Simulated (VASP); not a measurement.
What PBE and r²SCAN cost for OsTe

The system is a crystal of composition OsTe. A run at the r²SCAN level (2 atoms, 10×10×10 k mesh) took 2.9 min in VASP, with 1 MPI rank on an Intel Xeon.

Cell: 2 atoms, space group F-43m, edges of 4.177 Å, angles of 60°, 25.76 Å³ per atom. Single points with populations, computed with VASP 6.6.1. Settings: plane waves to 520 eV with PAW (Os, Te); spin-polarised.

Method  k mesh    Gap (eV)  Pressure (GPa)  Net moment (μB)  Wall time  Hardware                           Notes
PBE     6×6×6     none      0.1             0.16             14 s       1 MPI rank, AMD EPYC 9R45 (Zen 5)
r²SCAN  10×10×10  none      −2.8            0.00             2.9 min    1 MPI rank, Intel Xeon             also fields on a grid

No cost ratio is given, since the runs differ in hardware and settings. The time of r²SCAN includes a first step with PBE, which took 25 s.

Each step of the r²SCAN run was launched with:
    mpirun -np 1 vasp_std > vasp.out

Times are wall-clock times, each measured once on a host shared with other jobs, which makes it rough. The results hold for the settings shown, and need not be converged.
